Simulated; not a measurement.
# What PBEsol and HSE06 cost for Sr31HfO32

The system is a supercell of composition Sr31HfO32 with a charge of −1 per cell. A run at the HSE06 level (64 atoms, 1×1×1 shifted k mesh) finished in 31 s, on one NVIDIA GB200 GPU and 8 threads of an Arm Neoverse V2. Every run below took under a minute.

Cell: 64 atoms, edges of 10.245 Å, angles of 90°, 16.80 Å³ per atom. Single point with forces, populations and analysis of states, run with an electronic-structure code. Settings: plane waves to 420 eV with PAW; a 1×1×1 shifted k mesh; spin-polarised; symmetry off. HSE06 took 31 s on one NVIDIA GB200 GPU and 8 threads of an Arm Neoverse V2. Result: gap 0.42 eV, largest force 0.057 eV/Å, net moment 3.00 μB.

At one k point in this cell, the results of HSE06 may be off.

Starting cell: 64 atoms, edges of 10.245 Å, angles of 90°, 16.80 Å³ per atom. Its atoms' positions may differ from those above. Relaxation of the atoms, run with an electronic-structure code. Further output: populations. Settings: plane waves to 420 eV with PAW; a 1×1×1 shifted k mesh; spin-polarised; symmetry off. PBEsol took 9.6 s on one NVIDIA GB200 GPU and 8 threads of an Arm Neoverse V2. Result: gap 0.07 eV, net moment 1.05 μB.

The HSE06 run was launched with `dft run in.yaml --threads 8 --pin off --max-ram 118750MiB --runs-dir r --events-out ev --progress --plain --backend cuda --devices 0, --max-vram 170GiB`.

Times are wall-clock times, each measured once on a shared host, where other jobs can slow it. Other jobs may have used the GPU too. The program was a development build of December 2026, and later builds may differ in speed. With spin, its times can include a search for a lower state. Gaps lie between the cell's highest filled and lowest empty level on the k mesh. Some runs may not have reached the lowest state. The results hold for the settings shown, and need not be converged.
